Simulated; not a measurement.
# Y6Al2SiS14 at 2 levels of theory: results, times and hardware

The system is a periodic cell of composition Y6Al2SiS14. A run at the r²SCAN level (23 atoms, 4×4×5 k mesh) took 4.2 min, on 1 thread of an Arm Neoverse V2.

Cell: 23 atoms, space group P3, edges of 9.712, 9.712 and 5.970 Å, angles of 90°, 90° and 120°, 21.20 Å³ per atom. Single points with forces, stress, populations, fields on a grid and field gradients, computed with an electronic-structure code. Settings: a 4×4×5 k mesh; no spin polarisation. Each one ran with 1 thread of an Arm Neoverse V2.

| Method | Basis | Gap (eV) | Pressure (GPa) | Largest force (eV/Å) | Wall time |
| --- | --- | --- | --- | --- | --- |
| PBE | PAW, 420 eV | 2.49 | −0.3 | 0.068 | 2.1 min |
| r²SCAN | PAW, 500 eV | 2.88 | −1.0 | 0.217 | 4.2 min |

No ratio is drawn from the two times, since the runs differ in settings.

The r²SCAN run was launched with `dft run input.yaml --threads 1 --pin off --max-ram 2560MiB --backend cpu --events-out ev --progress --plain --runs-dir out`.

Times are wall-clock times, each measured once on a shared host, where other jobs can slow it. The times of the program are those of a development build of December 2026. Gaps are read on the k mesh, which can miss the band edges. The results hold for the settings shown, and need not be converged.
